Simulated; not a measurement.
# What PBE and CCSD(T) cost for C4H16O8Ti2

C4H16O8Ti2 has 30 atoms, and is taken here as neutral and with spin multiplicity 1. A run at the CCSD(T)/def2-SVP level (288 basis functions) took 21 s, on one NVIDIA H100 GPU and 4 threads of an AMD EPYC 7R13 (Zen 3). Every run below took under a minute.

Neighbour distances include: Ti–Ti 3.24 Å, Ti–O 1.76 to 2.49 Å, C–O 1.39 to 1.40 Å, Ti–H 2.11 to 2.36 Å. The geometry comes from a search for a transition state. Single points, run with an electronic-structure code. Hardware for each run: one NVIDIA H100 GPU and 4 threads of an AMD EPYC 7R13 (Zen 3).

| Method | Basis | Energy (hartree) | Dipole (D) | Wall time | Notes |
| --- | --- | --- | --- | --- | --- |
| LDA | def2-TZVPP | −2453.72879 | 5.09 | 3.3 s | also forces |
| PBE-D4 | def2-TZVPP | −2462.29341 | 4.82 | 4.3 s | also forces |
| B97M-V | def2-TZVPP | −2462.93064 | 4.70 | 6.5 s | also forces |
| r²SCAN-D4 | def2-TZVPP | −2463.12258 | 4.89 | 4.5 s | also forces |
| B3LYP-D4 | def2-TZVPP | −2463.62208 | 4.95 | 3.8 s | also forces |
| PBE0-D4 | def2-TZVPP | −2462.29920 | 4.90 | 5.2 s | also forces |
| ωB97M-V | def2-TZVPP | −2463.12574 | 4.87 | 8.2 s | also forces |
| PBE-QIDH | def2-TZVPP | −2461.94776 | – | 6.9 s |  |
| MP2 | def2-TZVPP | −2460.71652 | – | 3.8 s |  |
| CCSD(T) | def2-SVP (288 functions) | −2458.93622 | – | 21 s |  |

No ratio to PBE-D4/def2-TZVPP is drawn for the higher levels, because of different settings or a GPU on a shared host.

Each time is the wall time of a single run on a shared host, where other jobs can slow it. Other jobs may have used the GPU too. The program was a development build of December 2026, and later builds may differ in speed. Unless noted, its times include a search for a lower state from other starts. Results belong to these settings; their convergence is not shown here.
